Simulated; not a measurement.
# Timings for C3H9In: PBE, PBE0 and more

C3H9In has 13 atoms, and is taken here with a charge of −1 and with spin multiplicity 2. A run at the PBE0-D4/def2-TZVPD level (248 basis functions) finished in 8.5 s, on 4 threads of an Arm Neoverse V2, building on an earlier run. Every run below took under a minute.

Neighbour distances: In–C 2.18 Å, C–C 1.52 to 1.53 Å, In–H 1.74 Å, C–H 1.10 to 1.11 Å. Single points, run with an electronic-structure code. Settings: def2-TZVPD (248 functions); unrestricted; no search from other starts; core potential; started from an earlier run. Each run used 4 threads of an Arm Neoverse V2.

| Method | Energy (hartree) | Wall time |
| --- | --- | --- |
| PBE-D4 | −309.71462 | 5.5 s |
| r²SCAN-D4 | −309.87784 | 12 s |
| PBE0-D4 | −309.73754 | 8.5 s |

No ratio to PBE-D4 is drawn for r²SCAN-D4 or PBE0-D4, because of a start from an earlier run. The highest filled level lies above zero in at least one run, where the extra charge is then held only by the finite basis.

The PBE0-D4 run was launched with `dft run in.yaml --threads 4 --pin off --events-out ev --progress --plain --max-ram 3916MiB`.

Times are wall-clock times, each measured once on a host shared with other jobs, which makes it rough. The times of the program are those of a development build of December 2026. Results belong to these settings; their convergence is not shown here.
